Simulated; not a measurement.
# Timings for PtPd3S8: PBE and r²SCAN

The system is a crystal of composition PtPd3S8. A run at the r²SCAN level (12 atoms, 4×8×4 k mesh) finished in 2.6 min, on 4 threads of an Arm Neoverse V2.

Cell: 12 atoms, space group P2/m, edges of 8.756, 3.562 and 8.885 Å, angles of 90°, 88.7° and 90°, 23.09 Å³ per atom. Single points with forces, stress, bands on a path, DOS, populations and fields on a grid, run with an electronic-structure code. Settings: a 4×8×4 k mesh; no spin polarisation. Each run used 4 threads of an Arm Neoverse V2.

| Method | Basis | Gap (eV) | Pressure (GPa) | Largest force (eV/Å) | Wall time |
| --- | --- | --- | --- | --- | --- |
| PBE | PAW, 420 eV | 0.91 | 0.0 | 0.002 | 88 s |
| r²SCAN | PAW, 500 eV | 1.04 | −1.7 | 0.074 | 2.6 min |

No ratio is drawn from the two times, since the runs differ in settings.

The r²SCAN run was launched with `dft run input.yaml --threads 4 --pin off --max-ram 8192MiB --backend cpu --events-out ev --progress --plain --runs-dir out`.

Each time is the wall time of a single run on a shared host, where other jobs can slow it. The times of the program are those of a development build of December 2026. Gaps are read on the k mesh, which can miss the band edges. The results hold for the settings shown, and need not be converged.
